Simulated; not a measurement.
Timings for C2H2In: PBE, CCSD(T) and more

C2H2In has 5 atoms, and is taken here as neutral and with spin multiplicity 2. A run at the CCSD(T)/def2-TZVPP level (140 basis functions) took 74 s, on 2 threads of an Arm Neoverse V2.

Neighbour distances: In–C 2.20 Å, C–C 1.31 Å, C–H 1.09 Å. Single points, run with an electronic-structure code. Settings: def2-TZVPP (140 functions); unrestricted; core potential. Each one ran with 2 threads of an Arm Neoverse V2.

Method     Energy (hartree)  Correlation energy (hartree)  Wall time  Notes
PBE-D4     −267.39325        –                             3.0 s
r²SCAN-D4  −267.51332        –                             6.0 s
B3LYP-D4   −267.57205        –                             3.1 s
PBE0-D4    −267.39368        –                             2.9 s
ωB97M-V    −267.39969        –                             11 s
CCSD(T)    −266.66349        −0.59146                      74 s       6 frozen orbitals

No ratio to PBE-D4 is drawn for the higher levels, because of different settings or searches for a lower state. ⟨S²⟩ of the unrestricted determinant reaches 0.92, against 0.75 for a pure spin state.

The CCSD(T) run was launched with:
    dft run in.yaml --threads 2 --pin off --events-out ev --progress --plain --max-ram 4352MiB

Each time is the wall time of a single run on a shared host, where other jobs can slow it. The program was a development build of December 2026, and later builds may differ in speed. Unless noted, its times include a search for a lower state from other starts. Results belong to these settings; their convergence is not shown here.
